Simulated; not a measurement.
How long does PBE0 take for Sn2ClF3?

The system is a periodic cell of composition Sn2ClF3. A run at the PBE0 level (24 atoms, 2×2×2 k mesh) finished in 3.0 min, on 6 threads of an Intel Xeon Platinum 8375C (Ice Lake). Every run below took under ten minutes.

Starting cell: 24 atoms, edges of 7.880 Å, angles of 90°, 20.39 Å³ per atom. Relaxations of cell and atoms, computed with an electronic-structure code. Settings: no spin polarisation.

Method  Basis                         k mesh  Relaxed volume (Å³/atom)  Gap (eV)  Wall time  Hardware
PBE     PAW, 420 eV                   2×2×2   21.35                     3.58      27 s       4 threads, Intel Xeon Platinum 8488C (Sapphire Rapids)
r²SCAN  PAW (an earlier set), 500 eV  4×4×4   20.00                     4.01      5.2 min    6 threads, Intel Xeon Platinum 8375C (Ice Lake)

No cost ratio is given, since the runs differ in hardware and settings.

Another cell: 24 atoms, space group P2_13, edges of 7.832, 7.827 and 7.833 Å, angles of 90°, 20.00 Å³ per atom. Single point with forces, stress, DOS, Bader charges, populations and fields on a grid, computed with an electronic-structure code. Settings: plane waves to 420 eV with PAW (an earlier set); a 2×2×2 k mesh; no spin polarisation. PBE0 took 3.0 min on 6 threads of an Intel Xeon Platinum 8375C (Ice Lake). Result: gap 5.27 eV, pressure 0.7 GPa, largest force 0.062 eV/Å.

The PBE0 run was launched with:
    dft run input.yaml --threads 6 --pin off --max-ram 14336MiB --backend cpu --events-out ev --progress --plain --runs-dir out

Each time is the wall time of a single run on a shared host, where other jobs can slow it. The program was a development build of December 2026, and later builds may differ in speed. Gaps are read on the k mesh, which can miss the band edges. The results hold for the settings shown, and need not be converged.
